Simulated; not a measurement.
What PBE and CCSD(T) cost for YF

YF (SMILES [F][Y]) has 2 atoms, and is taken here as neutral and with spin multiplicity 1. A run at the CCSD(T)/def2-QZVPP level (138 basis functions) needed 9.5 s, on 2 threads of an AMD EPYC 7R13 (Zen 3).

Neighbour distances: Y–F 1.93 Å. Single points, computed with an electronic-structure code. Settings: core potential. Each one ran with 2 threads of an AMD EPYC 7R13 (Zen 3).

Method        Basis                       Energy (hartree)  Correlation energy (hartree)  HOMO–LUMO gap (eV)  Dipole (D)  Wall time  Notes
LDA           def2-TZVPP (87 functions)   −137.49929        –                             1.17                –           1.9 s
revPBE-D4     def2-TZVPP (87 functions)   −138.24193        –                             1.17                –           2.0 s
B97M-V        def2-TZVPP (87 functions)   −138.21759        –                             1.32                –           8.0 s
r²SCAN-D4     def2-TZVPP (87 functions)   −138.20717        –                             1.40                1.78        3.8 s      also forces
CAM-B3LYP-D4  def2-TZVPP (87 functions)   −138.18913        –                             5.08                –           1.1 s
HSE06-D4      def2-TZVPP (87 functions)   −138.12876        –                             2.08                –           1.1 s
PBE0-D4       def2-TZVPP (87 functions)   −138.13403        –                             2.84                –           1.3 s
B2PLYP        def2-TZVPP (87 functions)   −138.11676        –                             –                   –           2.6 s      1 frozen orbital
RPA@PBE       def2-TZVPP (87 functions)   −138.14179        −0.75231                      –                   –           4.4 s      1 frozen orbital
CCSD(T)       def2-TZVPP (87 functions)   −137.93591        −0.51677                      –                   –           2.7 s      1 frozen orbital
CCSD(T)       def2-QZVPP (138 functions)  −138.02080        −0.59423                      –                   –           9.5 s      1 frozen orbital

No ratio to LDA/def2-TZVPP is drawn for the higher levels, because of different settings or possibly different loads on the hosts. A busy host probably lengthened the run of B2PLYP/def2-TZVPP.

Neighbour distances at the start: Y–F 1.92 Å. Geometry optimisations, run with an electronic-structure code. Settings: def2-TZVPP (87 functions); core potential. Each run used 2 threads of an Intel Xeon at 2.5 GHz (Skylake/Cascade Lake).

Method     Energy (hartree)  Dipole (D)  Wall time  Notes
PBE-D4     −138.15386        1.78        12 s
r²SCAN-D4  −138.20717        1.77        18 s
B3LYP-D4   −138.26319        2.09        8.0 s
B2PLYP     −138.11681        –           24 s       1 frozen orbital

No ratio to PBE-D4 is drawn for r²SCAN-D4, B3LYP-D4 or B2PLYP, because of possibly different numbers of steps.

The CCSD(T)/def2-QZVPP run was launched with:
    dft run in.yaml --threads 2 --pin off --events-out ev --progress --plain --max-ram 32768MiB --backend cpu

Times are wall-clock times, each measured once on a shared host, where other jobs can slow it. The times of the program are those of a development build of December 2026. Unless noted, its times include a search for a lower state from other starts. The results hold for the settings shown, and need not be converged.
